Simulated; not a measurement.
# CHBClF3 at 4 levels of theory: results, times and hardware

CHBClF3 (SMILES FB(Cl)C(F)F) has 7 atoms, and is taken here as neutral and with spin multiplicity 1. A run at the MP2/def2-TZVPP level (211 basis functions) needed 7.5 s, on 1 thread of an Arm Neoverse V1. Every run below took under a minute.

Neighbour distances include: B–Cl 1.74 Å, C–F 1.35 to 1.36 Å, B–F 1.31 Å, B–C 1.60 Å. Single points, run with an electronic-structure code. Hardware for each run: 1 thread of an Arm Neoverse V1.

| Method | Basis | Energy (hartree) | Correlation energy (hartree) | HOMO–LUMO gap (eV) | Dipole (D) | Wall time | Notes |
| --- | --- | --- | --- | --- | --- | --- | --- |
| PBE0 | def2-TZVPD (249 functions) | −823.03774 | – | 7.71 | 1.33 | 17 s | also forces |
| MP2 | def2-TZVPP (211 functions) | −822.39945 | −1.18233 | – | – | 7.5 s | 10 frozen orbitals |
| CCSD(T) | def2-SVP (93 functions) | −821.55341 | −0.93990 | – | – | 14 s | 10 frozen orbitals |

No ratio to PBE0/def2-TZVPD is drawn for MP2/def2-TZVPP or CCSD(T)/def2-SVP, since the runs differ in settings.

Another geometry was used too. Neighbour distances include: B–Cl 1.68 Å, C–F 1.36 Å, B–F 1.32 Å, B–C 1.63 Å. Single point, run with an electronic-structure code. Settings: def2-SVP (93 functions); no search from other starts. r²SCAN-D4 took 2.8 s on 1 thread of an Arm Neoverse V1. Result: energy −822.75949 hartree.

The MP2/def2-TZVPP run was launched with `dft run input.yaml --threads 1 --pin off --max-ram 2610MiB --events-out events.jsonl --progress --plain --runs-dir runs`.

Each time is the wall time of a single run on a host shared with other jobs, which makes it rough. The times of the program are those of a development build of December 2026. Unless noted, its times include a search for a lower state from other starts. Results belong to these settings; their convergence is not shown here.
